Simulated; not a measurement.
# LiBSi2H3Br: results and run times by method

LiBSi2H3Br has 8 atoms, and is taken here as neutral and with spin multiplicity 1. A run at the r²SCAN-D4/def2-SVP level (106 basis functions) took 2.8 s, on 2 threads of an Arm Neoverse V2.

Neighbour distances include: Si–Br 2.39 Å, Li–Br 2.51 Å, B–Si 1.94 to 2.00 Å, Li–Si 2.59 Å. Single points, run with an electronic-structure code. Each one ran with 2 threads of an Arm Neoverse V2.

| Method | Basis | Energy (hartree) | Wall time | Notes |
| --- | --- | --- | --- | --- |
| r²SCAN-D4 | def2-SVP (106 functions) | −3186.58715 | 2.8 s | no search from other starts |
| HF | STO-3G (49 functions) | −3149.25520 | 0.36 s |  |

No ratio is drawn from the two times, since the runs differ in settings.

The r²SCAN-D4/def2-SVP run was launched with `dft run input.yaml --threads 2 --pin off --max-ram 4350MiB --events-out events.jsonl --progress --plain --runs-dir runs`.

Times are wall-clock times, each measured once on a shared host, where other jobs can slow it. The times of the program are those of a development build of December 2026. Unless noted, its times include a search for a lower state from other starts. The results hold for the settings shown, and need not be converged.
